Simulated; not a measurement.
CH6CuP: results and run times by method

CH6CuP has 9 atoms, and is taken here with a charge of +1 and with spin multiplicity 2. A run at the PBE0-D4/def2-TZVP level (149 basis functions) took 5.5 s, on 2 threads of an Arm Neoverse V2, building on an earlier run. Every run below took under ten seconds.

Neighbour distances: Cu–P 2.17 Å, Cu–C 1.91 Å, P–H 1.41 Å, C–H 1.10 Å. Single points, computed with an electronic-structure code. Settings: def2-TZVP (149 functions); unrestricted; no search from other starts; started from an earlier run. Hardware for each run: 2 threads of an Arm Neoverse V2.

Method     Energy (hartree)  Wall time
PBE-D4     −2022.86498       3.9 s
r²SCAN-D4  −2023.26380       9.0 s
PBE0-D4    −2022.89895       5.5 s

No ratio to PBE-D4 is drawn for r²SCAN-D4 or PBE0-D4, because of a start from an earlier run.

The PBE0-D4 run was launched with:
    dft run in.yaml --threads 2 --pin off --events-out ev --progress --plain --max-ram 4352MiB

Times are wall-clock times, each measured once on a host shared with other jobs, which makes it rough. The times of the program are those of a development build of December 2026. Results belong to these settings; their convergence is not shown here.
